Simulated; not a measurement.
What PBE and r²SCAN cost for CsHgBr3

The system is a crystal of composition CsHgBr3. A run at the r²SCAN level (5 atoms, 6×6×4 k mesh) finished in 49 s, on 1 thread of an Arm Neoverse V2.

Starting cell: 5 atoms, space group Amm2, edges of 4.880, 4.880 and 8.326 Å, angles of 90°, 90° and 91.6°, 39.65 Å³ per atom. Relaxation of cell and atoms, computed with an electronic-structure code. Settings: plane waves to 420 eV with PAW; a 6×6×4 k mesh; no spin polarisation. PBE took 68 s on 3 threads of an Arm Neoverse V2. Result: relaxed volume 39.70 Å³/atom, gap 1.87 eV.

The cell is the same as at the start above. Single point with forces and stress, run with an electronic-structure code. Settings: plane waves to 500 eV with PAW; a 6×6×4 k mesh; no spin polarisation. r²SCAN took 49 s on 1 thread of an Arm Neoverse V2. Result: gap 2.26 eV, pressure −0.9 GPa, largest force 0.173 eV/Å.

The r²SCAN run was launched with:
    dft run input.yaml --threads 1 --pin off --max-ram 2560MiB --backend cpu --events-out ev --progress --plain --runs-dir out

Times are wall-clock times, each measured once on a shared host, where other jobs can slow it. The times of the program are those of a development build of December 2026. Gaps are read on the k mesh, which can miss the band edges. The results hold for the settings shown, and need not be converged.
